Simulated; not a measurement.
# How long does PBE0 take for B6P5H18?

B6P5H18 has 29 atoms, and is taken here as neutral and with spin multiplicity 2. A run at the PBE0-D4/def2-SVP level (264 basis functions) needed 41 s, on 4 threads of an Intel Xeon 6975P-C (Granite Rapids). Every run below took under a minute.

Neighbour distances: B–P 1.95 to 1.99 Å, P–H 1.43 to 1.44 Å, B–H 1.23 Å. Single points, computed with an electronic-structure code. Settings: def2-SVP (264 functions); unrestricted; no search from other starts. Each one ran with 4 threads of an Intel Xeon 6975P-C (Granite Rapids).
- PBE-D4 (started from an earlier run): 29 s; energy −1865.06719 hartree
- PBE0-D4: 41 s; energy −1865.27256 hartree

No cost ratio is given, since the runs differ in settings.

The PBE0-D4 run was launched with `dft run in.yaml --threads 4 --pin off --events-out ev --progress --plain --max-ram 6963MiB`.

Each time is the wall time of a single run on a host shared with other jobs, which makes it rough. The times of the program are those of a development build of December 2026. The results hold for the settings shown, and need not be converged.
